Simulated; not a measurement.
# Ba7Ti8O24 at 3 levels of theory: results, times and hardware

The system is a supercell of composition Ba7Ti8O24 with a charge of −2 per cell. A run at the HSE06 level (39 atoms, 1×1×1 shifted k mesh) finished in 23 s, on one NVIDIA H100 GPU and 2 threads of an AMD EPYC 7R13 (Zen 3).

Cell: 39 atoms, edges of 7.940 Å, angles of 90°, 12.84 Å³ per atom. Single points with forces, populations and analysis of states, run with an electronic-structure code. Settings: a 1×1×1 shifted k mesh; no spin polarisation; symmetry off.

| Method | Basis | Gap (eV) | Largest force (eV/Å) | Wall time | Hardware |
| --- | --- | --- | --- | --- | --- |
| PBE | PAW, 420 eV | 2.94 | 0.090 | 22 s | 2 threads, AMD EPYC 7R13 (Zen 3) |
| r²SCAN | PAW, 500 eV | 3.30 | 0.088 | 41 s | 2 threads, AMD EPYC 7R13 (Zen 3) |
| HSE06 | PAW, 420 eV | 4.49 | 0.204 | 23 s | 1 × NVIDIA H100 + 2 threads, AMD EPYC 7R13 (Zen 3) |

No ratio to PBE is drawn for r²SCAN or HSE06, since the runs differ in hardware or settings. The gap is 1.55 eV wider with HSE06 than with PBE.

The HSE06 run was launched with `dft run in.yaml --threads 2 --pin off --max-ram 30400MiB --runs-dir r --events-out ev --progress --plain --backend cuda --devices 0, --max-vram 18GiB`.

Each time is the wall time of a single run on a host shared with other jobs, which makes it rough. Other jobs may have used the GPU too. The program was a development build of December 2026, and later builds may differ in speed. Gaps lie between the cell's highest filled and lowest empty level on the k mesh. The 1×1×1 mesh is coarse, and a denser one would cost more. The results hold for the settings shown, and need not be converged.
